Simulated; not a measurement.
# What PBEsol and r²SCAN cost for ZnSnP2

The system is a crystal of composition ZnSnP2. A relaxation of cell and atoms at the r²SCAN+rVV10 level (4 atoms, 8×8×8 k mesh) finished in 1.9 min, on 2 threads of an AMD EPYC (Zen 3). Every run below took under ten minutes.

Starting cell: 4 atoms, space group R-3m, edges of 6.433 Å, angles of 33.6°, 18.12 Å³ per atom. Relaxation of cell and atoms, computed with an electronic-structure code. Settings: plane waves to 500 eV with PAW; an 8×8×8 k mesh; no spin polarisation. r²SCAN+rVV10 took 1.9 min on 2 threads of an AMD EPYC (Zen 3). Result: relaxed volume 18.34 Å³/atom, no gap.

Starting cell: 8 atoms, space group P1, edges of 6.306, 6.288 and 12.520 Å, angles of 33.9°, 33.9° and 34.2°, 17.31 Å³ per atom. Relaxation of cell and atoms, computed with an electronic-structure code. Further output: fields on a grid. Settings: plane waves to 420 eV with PAW; a 6×6×4 k mesh; no spin polarisation. PBEsol took 7.0 min on 2 threads of an AMD EPYC (Zen 3). Result: relaxed volume 18.09 Å³/atom, no gap.

The r²SCAN+rVV10 run was launched with `dft run input.yaml --threads 2 --pin off --max-ram 2211MiB --backend cpu --events-out ev --progress --plain --runs-dir out`.

Each time is the wall time of a single run on a shared host, where other jobs can slow it. The program was a development build of December 2026, and later builds may differ in speed. Results belong to these settings; their convergence is not shown here.
